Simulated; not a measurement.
The cost of calculations on C10H18Ge

C10H18Ge has 29 atoms, and is taken here as neutral and with spin multiplicity 1. A run at the RPA@PBE/def2-SVP level (262 basis functions) finished in 7.5 s, on 4 threads of an AMD EPYC 9R45 (Zen 5), building on an earlier run. Every run below took under ten seconds.

Neighbour distances: Ge–C 1.96 to 2.01 Å, C–C 1.35 to 1.54 Å, C–H 1.10 to 1.11 Å. Single points, run with an electronic-structure code. Settings: no search from other starts. Each run used 4 threads of an AMD EPYC 9R45 (Zen 5).

Method     Basis                      Energy (hartree)  Correlation energy (hartree)  HOMO–LUMO gap (eV)  Wall time  Notes
PBE-D4     def2-SVP (262 functions)   −2467.45141       –                             4.56                1.9 s      started from an earlier run
r²SCAN-D4  def2-TZVP (466 functions)  −2468.72759       –                             4.83                6.5 s      started from an earlier run
HF         6-31G (153 functions)      −2463.97265       –                             13.00               1.2 s
B3LYP-D4   6-31G (153 functions)      −2468.51114       –                             6.36                2.0 s
PBE0-D4    def2-SVP (262 functions)   −2467.57216       –                             6.65                3.5 s      started from an earlier run
MP2        def2-SVP (262 functions)   −2465.52863       −1.61939                      –                   4.5 s      19 frozen orbitals; started from an earlier run
RPA@PBE    def2-SVP (262 functions)   −2466.45094       −2.63500                      –                   7.5 s      19 frozen orbitals; started from an earlier run

At the same numerical settings on the same kind of machine, B3LYP-D4/6-31G took about 1.6 times as long as HF/6-31G. No ratio to HF/6-31G is drawn for PBE0-D4/def2-SVP, MP2/def2-SVP or RPA@PBE/def2-SVP, since the runs differ in settings.

The RPA@PBE/def2-SVP run was launched with:
    dft run in.yaml --threads 4 --pin off --events-out ev --progress --plain --max-ram 6963MiB

Times are wall-clock times, each measured once on a host shared with other jobs, which makes it rough. The times of the program are those of a development build of December 2026. The results hold for the settings shown, and need not be converged.
